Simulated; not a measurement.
# What PBE and HSE06 cost for SrGeN2

The system is a crystal of composition SrGeN2. A run at the HSE06 level (8 atoms, 6×4×2 k mesh) needed 36 s, on one NVIDIA H100 GPU and 2 threads of an AMD EPYC 7R13 (Zen 3). Every run below took under five minutes.

Cell: 8 atoms, space group Pmmn, edges of 3.008, 5.193 and 6.806 Å, angles of 90°, 13.29 Å³ per atom. Single points with forces, stress and bands on a path, computed with an electronic-structure code. Settings: no spin polarisation.

| Method | Basis | k mesh | Gap (eV) | Pressure (GPa) | Largest force (eV/Å) | Wall time | Hardware | Notes |
| --- | --- | --- | --- | --- | --- | --- | --- | --- |
| PBE | PAW, 420 eV | 8×6×4 | 1.16 | 3.9 | 0.294 | 12 s | 2 threads, AMD EPYC 7R13 (Zen 3) | also fields on a grid |
| r²SCAN | PAW, 500 eV | 8×6×4 | 1.54 | 0.0 | 0.005 | 23 s | 2 threads, AMD EPYC 7R13 (Zen 3) | also fields on a grid |
| HSE06 | PAW, 420 eV | 6×4×2 | 2.17 | −2.0 | 0.191 | 36 s | 1 × NVIDIA H100 + 2 threads, AMD EPYC 7R13 (Zen 3) |  |
| PBE0 | PAW, 420 eV | 6×4×2 | 2.84 | −2.0 | 0.196 | 2.2 min | 1 × NVIDIA H100 + 2 threads, AMD EPYC 7R13 (Zen 3) |  |

No ratio to PBE is drawn for r²SCAN, HSE06 or PBE0, since the runs differ in hardware or settings.

Starting cell: 8 atoms, space group Pmmn, edges of 3.048, 5.248 and 6.834 Å, angles of 90°, 13.66 Å³ per atom. Relaxation of cell and atoms, computed with an electronic-structure code. Settings: plane waves to 500 eV with PAW; an 8×4×4 k mesh; no spin polarisation. r²SCAN took 64 s on 2 threads of an AMD EPYC 7R13 (Zen 3). Result: relaxed volume 13.29 Å³/atom, gap 1.54 eV.

The r²SCAN (relaxation) run was launched with `dft run input.yaml --threads 2 --pin off --max-ram 18432MiB --backend cpu --events-out ev --progress --plain --runs-dir out`.

Each time is the wall time of a single run on a host shared with other jobs, which makes it rough. Other jobs may have used the GPU too. The program was a development build of December 2026, and later builds may differ in speed. Gaps are read on the k mesh, which can miss the band edges. The results hold for the settings shown, and need not be converged.
